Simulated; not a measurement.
# What HF and r²SCAN cost for GeSiNH5F

GeSiNH5F (SMILES [NH3+][Ge]([F])=[SiH2]) has 9 atoms, and is taken here with a charge of +1 and with spin multiplicity 1. A run at the r²SCAN-D4/def2-SVP level (103 basis functions) needed 1.6 s, on 2 threads of an Intel Xeon Platinum 8488C (Sapphire Rapids).

Neighbour distances include: Ge–Si 2.62 Å, Ge–F 1.82 Å, Ge–N 2.27 Å, Si–H 1.48 Å. Single points, run with an electronic-structure code. Each one ran with 2 threads of an Intel Xeon Platinum 8488C (Sapphire Rapids).
- r²SCAN-D4 (def2-SVP, 103 functions; no search from other starts): 1.6 s; energy −2523.26170 hartree, HOMO–LUMO gap 2.23 eV
- HF (STO-3G, 42 functions): 0.22 s; energy −2491.84545 hartree

No cost ratio is given, since the runs differ in settings.

The r²SCAN-D4/def2-SVP run was launched with `dft run input.yaml --threads 2 --pin off --max-ram 4350MiB --events-out events.jsonl --progress --plain --runs-dir runs`.

Each time is the wall time of a single run on a shared host, where other jobs can slow it. The program was a development build of December 2026, and later builds may differ in speed. Unless noted, its times include a search for a lower state from other starts. The results hold for the settings shown, and need not be converged.
